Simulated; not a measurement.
# How long does CCSD(T) take for C4H6BF3O?

C4H6BF3O (SMILES C=C(CB(F)F)OCF) has 15 atoms, and is taken here as neutral and with spin multiplicity 1. A run at the CCSD(T)/def2-SVP level (156 basis functions) took 75 s, on 4 threads of an Arm Neoverse V1. Every run below took under five minutes.

Neighbour distances include: C–F 1.41 Å, C–O 1.37 to 1.40 Å, B–F 1.33 to 1.34 Å, C–C 1.35 to 1.50 Å. Single points, computed with an electronic-structure code. Hardware for each run: 4 threads of an Arm Neoverse V1.
- MP2 (def2-TZVPP, 363 functions; 9 frozen orbitals): 13 s; energy −554.89406 hartree, correlation energy −1.72954 hartree
- CCSD(T) (def2-SVP, 156 functions; 9 frozen orbitals): 75 s; energy −553.94491 hartree, correlation energy −1.44361 hartree

No cost ratio is given, since the runs differ in settings.

Another geometry was used too. Neighbour distances include: C–F 1.39 Å, C–O 1.36 to 1.39 Å, B–F 1.31 to 1.32 Å, C–C 1.32 to 1.50 Å. Single point, computed with an electronic-structure code. Settings: def2-SVP (156 functions); no search from other starts. r²SCAN-D4 took 2.4 s on 4 threads of an Arm Neoverse V1. Result: energy −555.04871 hartree.

The CCSD(T)/def2-SVP run was launched with `dft run input.yaml --threads 4 --pin off --max-ram 7830MiB --events-out events.jsonl --progress --plain --runs-dir runs`.

Times are wall-clock times, each measured once on a host shared with other jobs, which makes it rough. The times of the program are those of a development build of December 2026. Unless noted, its times include a search for a lower state from other starts. Results belong to these settings; their convergence is not shown here.
